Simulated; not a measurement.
# The cost of calculations on C5H3

C5H3 (SMILES C#CC#C[CH2]) has 8 atoms, and is taken here as neutral and with spin multiplicity 2. A run at the CCSD(T)/def2-SVP level (85 basis functions) took 29 s, on 2 threads of an Intel Xeon at 2.5 GHz (Skylake/Cascade Lake). Every run below took under a minute.

Neighbour distances: C–C 1.23 to 1.35 Å, C–H 1.07 to 1.09 Å. Single points, computed with an electronic-structure code. Settings: unrestricted. Each run used 2 threads of an Intel Xeon at 2.5 GHz (Skylake/Cascade Lake).
- PBE0 (def2-TZVPD, 211 functions; also forces): 16 s; energy −191.99167 hartree, dipole 0.29 D
- MP2 (def2-TZVPP, 197 functions; 5 frozen orbitals): 22 s; energy −191.68569 hartree, correlation energy −0.67317 hartree
- CCSD(T) (def2-SVP, 85 functions; 5 frozen orbitals): 29 s; energy −191.45145 hartree, correlation energy −0.65126 hartree

No ratio to PBE0/def2-TZVPD is drawn for MP2/def2-TZVPP or CCSD(T)/def2-SVP, since the runs differ in settings. ⟨S²⟩ of the unrestricted determinant reaches 1.52, against 0.75 for a pure spin state. The T1 diagnostic reaches 0.056, so coupled cluster is less dependable here than usual.

Another geometry was used too. Neighbour distances: C–C 1.21 to 1.34 Å, C–H 1.05 to 1.08 Å. Single point, run with an electronic-structure code. Settings: def2-SVP (85 functions); unrestricted; no search from other starts. r²SCAN-D4 took 4.2 s on 2 threads of an Intel Xeon at 2.5 GHz (Skylake/Cascade Lake). Result: energy −191.90500 hartree.

The CCSD(T)/def2-SVP run was launched with `dft run input.yaml --threads 2 --pin off --max-ram 4350MiB --events-out events.jsonl --progress --plain --runs-dir runs`.

Each time is the wall time of a single run on a shared host, where other jobs can slow it. The times of the program are those of a development build of December 2026. Unless noted, its times include a search for a lower state from other starts. The results hold for the settings shown, and need not be converged.
